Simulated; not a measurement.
# C4H8F3N at 3 levels of theory: results, times and hardware

C4H8F3N (SMILES CC(C)(N)C(F)(F)F) has 16 atoms, and is taken here as neutral and with spin multiplicity 1. A run at the CCSD(T)/def2-SVP level (152 basis functions) took 4.9 min, on 2 threads of an AMD EPYC (Zen 3).

Neighbour distances include: C–F 1.35 to 1.36 Å, C–N 1.46 Å, C–C 1.53 to 1.54 Å, N–H 1.03 Å. Single points, computed with an electronic-structure code. Each one ran with 2 threads of an AMD EPYC (Zen 3).
- MP2 (def2-TZVPP, 360 functions; 8 frozen orbitals): 65 s; energy −510.76977 hartree, correlation energy −1.64530 hartree
- CCSD(T) (def2-SVP, 152 functions; 8 frozen orbitals): 4.9 min; energy −509.89629 hartree, correlation energy −1.37974 hartree

No cost ratio is given, since the runs differ in settings.

Another geometry was used too. Neighbour distances include: C–F 1.34 Å, C–N 1.45 Å, C–C 1.53 to 1.54 Å, N–H 1.01 Å. Single point, computed with an electronic-structure code. Settings: def2-SVP (152 functions); no search from other starts. r²SCAN-D4 took 12 s on 2 threads of an AMD EPYC (Zen 3). Result: energy −510.90969 hartree, HOMO–LUMO gap 7.24 eV.

The CCSD(T)/def2-SVP run was launched with `dft run input.yaml --threads 2 --pin off --max-ram 5220MiB --events-out events.jsonl --progress --plain --runs-dir runs`.

Each time is the wall time of a single run on a shared host, where other jobs can slow it. The times of the program are those of a development build of December 2026. Unless noted, its times include a search for a lower state from other starts. The results hold for the settings shown, and need not be converged.
